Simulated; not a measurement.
# Timings for CH3ClFSi: r²SCAN, CCSD(T) and more

CH3ClFSi (SMILES [CH2-][SiH](F)Cl) has 7 atoms, and is taken here with a charge of −1 and with spin multiplicity 1. A run at the CCSD(T)/def2-SVPD level (118 basis functions) took 8.1 s, on 2 threads of an Arm Neoverse V2. Every run below took under ten seconds.

Neighbour distances include: Si–Cl 2.23 Å, Si–F 1.67 Å, Si–C 1.73 Å, Si–H 1.50 Å. Single points, computed with an electronic-structure code. Hardware for each run: 2 threads of an Arm Neoverse V2.

| Method | Basis | Energy (hartree) | Correlation energy (hartree) | HOMO–LUMO gap (eV) | Wall time | Notes |
| --- | --- | --- | --- | --- | --- | --- |
| PBE0 | def2-TZVPD (193 functions) | −889.24189 | – | 4.31 | 3.9 s | also forces |
| MP2 | def2-TZVPPD (227 functions) | −888.43129 | −0.75672 | – | 3.3 s | 12 frozen orbitals |
| CCSD(T) | def2-SVPD (118 functions) | −887.91517 | −0.66056 | – | 8.1 s | 12 frozen orbitals |

No ratio to PBE0/def2-TZVPD is drawn for MP2/def2-TZVPPD or CCSD(T)/def2-SVPD, since the runs differ in settings.

Another geometry was used too. Neighbour distances include: Si–Cl 2.15 Å, Si–F 1.65 Å, Si–C 1.79 Å, Si–H 1.49 Å. Single point, computed with an electronic-structure code. Settings: def2-SVPD (118 functions); no search from other starts. r²SCAN-D4 took 1.4 s on 2 threads of an Arm Neoverse V2. Result: energy −889.11579 hartree.

The CCSD(T)/def2-SVPD run was launched with `dft run input.yaml --threads 2 --pin off --max-ram 4350MiB --events-out events.jsonl --progress --plain --runs-dir runs`.

Each time is the wall time of a single run on a shared host, where other jobs can slow it. The times of the program are those of a development build of December 2026. Unless noted, its times include a search for a lower state from other starts. The results hold for the settings shown, and need not be converged.
